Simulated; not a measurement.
# Timings for CH6InSi: HF and r²SCAN

CH6InSi has 9 atoms, and is taken here with a charge of −1 and with spin multiplicity 1. A run at the r²SCAN-D4/def2-SVPD level (124 basis functions) needed 7.2 s, on 2 threads of an Intel Xeon at 2.5 GHz (Skylake/Cascade Lake). Every run below took under ten seconds.

Neighbour distances: In–Si 2.80 Å, Si–C 1.76 Å, C–H 1.08 Å. No bond of normal length joins its 5 pieces, which come within 0.79 Å. Single points, run with an electronic-structure code. Hardware for each run: 2 threads of an Intel Xeon at 2.5 GHz (Skylake/Cascade Lake).

| Method | Basis | Energy (hartree) | Wall time | Notes |
| --- | --- | --- | --- | --- |
| r²SCAN-D4 | def2-SVPD (124 functions) | −521.10762 | 7.2 s | no search from other starts; core potential |
| HF | STO-3G (47 functions) | −6008.84183 | 2.7 s |  |

No ratio is drawn from the two times, since the runs differ in settings. A busy host probably lengthened the run of HF/STO-3G.

The r²SCAN-D4/def2-SVPD run was launched with `dft run input.yaml --threads 2 --pin off --max-ram 4350MiB --events-out events.jsonl --progress --plain --runs-dir runs`.

Times are wall-clock times, each measured once on a shared host, where other jobs can slow it. The program was a development build of December 2026, and later builds may differ in speed. Unless noted, its times include a search for a lower state from other starts. The results hold for the settings shown, and need not be converged.
